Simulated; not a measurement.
# What HF and r²SCAN cost for C4H4ClNS2

C4H4ClNS2 (SMILES CSc1ncsc1Cl) has 12 atoms, and is taken here as neutral and with spin multiplicity 1. A run at the r²SCAN-D4/def2-SVP level (144 basis functions) needed 2.1 s, on 4 threads of an Arm Neoverse V2.

Neighbour distances include: C–Cl 1.70 Å, C–S 1.73 to 1.81 Å, C–N 1.28 to 1.35 Å, C–C 1.37 Å. Single points, computed with an electronic-structure code. Each one ran with 4 threads of an Arm Neoverse V2.

| Method | Basis | Energy (hartree) | Wall time | Notes |
| --- | --- | --- | --- | --- |
| r²SCAN-D4 | def2-SVP (144 functions) | −1465.40535 | 2.1 s | no search from other starts |
| HF | STO-3G (56 functions) | −1446.60579 | 0.22 s |  |

No cost ratio is given, since the runs differ in settings.

The r²SCAN-D4/def2-SVP run was launched with `dft run input.yaml --threads 4 --pin off --max-ram 7830MiB --events-out events.jsonl --progress --plain --runs-dir runs`.

Times are wall-clock times, each measured once on a host shared with other jobs, which makes it rough. The program was a development build of December 2026, and later builds may differ in speed. Unless noted, its times include a search for a lower state from other starts. Results belong to these settings; their convergence is not shown here.
